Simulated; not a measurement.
# SiP2NH7: results and run times by method

SiP2NH7 (SMILES [SiH3]N[PH2+][PH-]) has 11 atoms, and is taken here as neutral and with spin multiplicity 1. A run at the r²SCAN-D4/def2-SVP level (103 basis functions) finished in 2.1 s, on 2 threads of an Arm Neoverse V1. Every run below took under ten seconds.

Neighbour distances include: P–P 2.04 Å, P–N 1.65 Å, Si–N 1.75 Å, P–H 1.39 to 1.41 Å. Single points, computed with an electronic-structure code. Each run used 2 threads of an Arm Neoverse V1.
- r²SCAN-D4 (def2-SVP, 103 functions; no search from other starts): 2.1 s; energy −1030.67143 hartree
- HF (STO-3G, 39 functions): 0.18 s; energy −1017.14034 hartree

No cost ratio is given, since the runs differ in settings.

The r²SCAN-D4/def2-SVP run was launched with `dft run input.yaml --threads 2 --pin off --max-ram 4350MiB --events-out events.jsonl --progress --plain --runs-dir runs`.

Each time is the wall time of a single run on a host shared with other jobs, which makes it rough. The times of the program are those of a development build of December 2026. Unless noted, its times include a search for a lower state from other starts. The results hold for the settings shown, and need not be converged.
